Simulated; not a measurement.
Timings for CH3BF3Ge: HF and r²SCAN

CH3BF3Ge has 9 atoms, and is taken here with a charge of +1 and with spin multiplicity 1. A run at the r²SCAN-D4/def2-SVP level (117 basis functions) took 2.1 s, on 4 threads of an AMD EPYC 7R43 (Zen 3). Every run below took under ten seconds.

Neighbour distances include: Ge–F 1.74 Å, C–F 1.43 Å, B–F 1.34 Å, B–C 1.57 Å. No bond of normal length joins CH3BF2 and GeF, which come within 2.36 Å. Single points, run with an electronic-structure code. Each one ran with 4 threads of an AMD EPYC 7R43 (Zen 3).

Method     Basis                     Energy (hartree)  HOMO–LUMO gap (eV)  Wall time  Notes
r²SCAN-D4  def2-SVP (117 functions)  −2440.37435       4.64                2.1 s      no search from other starts
HF         STO-3G (46 functions)     −2409.27760       –                   0.51 s

No cost ratio is given, since the runs differ in settings.

The r²SCAN-D4/def2-SVP run was launched with:
    dft run input.yaml --threads 4 --pin off --max-ram 6960MiB --events-out events.jsonl --progress --plain --runs-dir runs

Each time is the wall time of a single run on a host shared with other jobs, which makes it rough. The program was a development build of December 2026, and later builds may differ in speed. Unless noted, its times include a search for a lower state from other starts. Results belong to these settings; their convergence is not shown here.
